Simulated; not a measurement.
# How long does HSE06 take for AuSi63?

The system is a supercell of composition AuSi63. A run at the HSE06 level (64 atoms, 1×1×1 shifted k mesh) took 38 s, on one NVIDIA GB300 GPU and 8 threads of an Arm Neoverse V2. Every run below took under a minute.

Cell: 64 atoms, edges of 10.866 Å, angles of 90°, 20.04 Å³ per atom. Single points with forces, populations and analysis of states, run with an electronic-structure code. Settings: a 1×1×1 shifted k mesh; spin-polarised; symmetry off. Each run used one NVIDIA GB300 GPU and 8 threads of an Arm Neoverse V2.

| Method | Basis | Gap (eV) | Largest force (eV/Å) | Net moment (μB) | Wall time |
| --- | --- | --- | --- | --- | --- |
| r²SCAN | PAW, 500 eV | 0.29 | 0.139 | 1.00 | 8.0 s |
| HSE06 | PAW, 420 eV | – | 0.247 | – | 38 s |

No cost ratio is given, since the runs differ in settings. At one k point in this cell, the results of HSE06 may be off.

The HSE06 run was launched with `dft run in.yaml --threads 8 --pin off --max-ram 118750MiB --runs-dir r --events-out ev --progress --plain --backend cuda --devices 0,`.

Times are wall-clock times, each measured once on a shared host, where other jobs can slow it. Other jobs may have used the GPU too. The times of the program are those of a development build of December 2026. With spin, its times can include a search for a lower state. Gaps lie between the cell's highest filled and lowest empty level on the k mesh. Results belong to these settings; their convergence is not shown here.
